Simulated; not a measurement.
# What CAM-B3LYP and PBE0 cost for CH3F2Sc

CH3F2Sc has 7 atoms, and is taken here with a charge of −1 and with spin multiplicity 2. A run at the PBE0/def2-TZVPD level (192 basis functions) needed 5.7 s, on 2 threads of an Arm Neoverse V2. Every run below took under ten seconds.

Neighbour distances: Sc–F 1.84 Å, Sc–C 2.18 Å, C–H 1.10 Å. Single point with forces, computed with an electronic-structure code. Settings: STO-3G (36 functions); restricted open-shell. CAM-B3LYP took 3.7 s on 4 threads of an Arm Neoverse V2. Result: energy −989.22220 hartree.

Another geometry was used too. Neighbour distances: Sc–F 1.82 Å, Sc–C 2.18 Å, C–H 1.10 to 1.11 Å. Single point, run with an electronic-structure code. Settings: def2-TZVPD (192 functions); unrestricted; no search from other starts. PBE0 took 5.7 s on 2 threads of an Arm Neoverse V2. Result: energy −1000.16592 hartree.

The PBE0/def2-TZVPD run was launched with `dft run input.yaml --threads 2 --pin off --max-ram 5220MiB --events-out events.jsonl --progress --plain --runs-dir runs`.

Times are wall-clock times, each measured once on a shared host, where other jobs can slow it. The times of the program are those of a development build of December 2026. Unless noted, its times include a search for a lower state from other starts. Results belong to these settings; their convergence is not shown here.
